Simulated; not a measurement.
# ZnGeH3F: results and run times by method

ZnGeH3F has 6 atoms, and is taken here as neutral and with spin multiplicity 1. A run at the r²SCAN-D4/def2-SVP level (92 basis functions) needed 2.5 s, on 1 thread of an Arm Neoverse V2. Every run below took under ten seconds.

Neighbour distances: Zn–Ge 2.84 Å, Ge–F 1.77 Å, Ge–H 1.50 to 1.51 Å. Single points, run with an electronic-structure code. Each run used 1 thread of an Arm Neoverse V2.

| Method | Basis | Energy (hartree) | Wall time | Notes |
| --- | --- | --- | --- | --- |
| r²SCAN-D4 | def2-SVP (92 functions) | −3957.37463 | 2.5 s | no search from other starts |
| HF | STO-3G (44 functions) | −3908.70349 | 5.4 s |  |

No ratio is drawn from the two times, since the runs differ in settings.

The r²SCAN-D4/def2-SVP run was launched with `dft run input.yaml --threads 1 --pin off --max-ram 2610MiB --events-out events.jsonl --progress --plain --runs-dir runs`.

Each time is the wall time of a single run on a shared host, where other jobs can slow it. The times of the program are those of a development build of December 2026. Unless noted, its times include a search for a lower state from other starts. Results belong to these settings; their convergence is not shown here.
